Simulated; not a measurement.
# C3HB: results and run times by method

C3HB (SMILES B#CC#C) has 5 atoms, and is taken here as neutral and with spin multiplicity 1. A run at the B3LYP-D4/def2-TZVPP level (138 basis functions) finished in 3.6 s, on 2 threads of an Arm Neoverse V1. Every run below took under a minute.

Neighbour distances: C–C 1.23 to 1.32 Å, B–C 1.42 Å, C–H 1.06 Å. Single points, run with an electronic-structure code. Settings: def2-TZVPP (138 functions). Each run used 2 threads of an Arm Neoverse V1.

| Method | Energy (hartree) | HOMO–LUMO gap (eV) | Wall time |
| --- | --- | --- | --- |
| PBE-D4 | −139.34567 | – | 2.7 s |
| r²SCAN-D4 | −139.43720 | – | 5.5 s |
| B3LYP-D4 | −139.53680 | – | 3.6 s |
| PBE0-D4 | −139.33638 | 1.69 | 2.9 s |
| ωB97M-V | −139.46096 | – | 15 s |

At the same numerical settings on the same kind of machine, r²SCAN-D4 took about 2.0 times as long as PBE-D4, and ωB97M-V about 5.4 times.

The B3LYP-D4 run was launched with `dft run in.yaml --threads 2 --pin off --events-out ev --progress --plain --max-ram 4352MiB`.

Times are wall-clock times, each measured once on a shared host, where other jobs can slow it. The times of the program are those of a development build of December 2026. Unless noted, its times include a search for a lower state from other starts. Results belong to these settings; their convergence is not shown here.
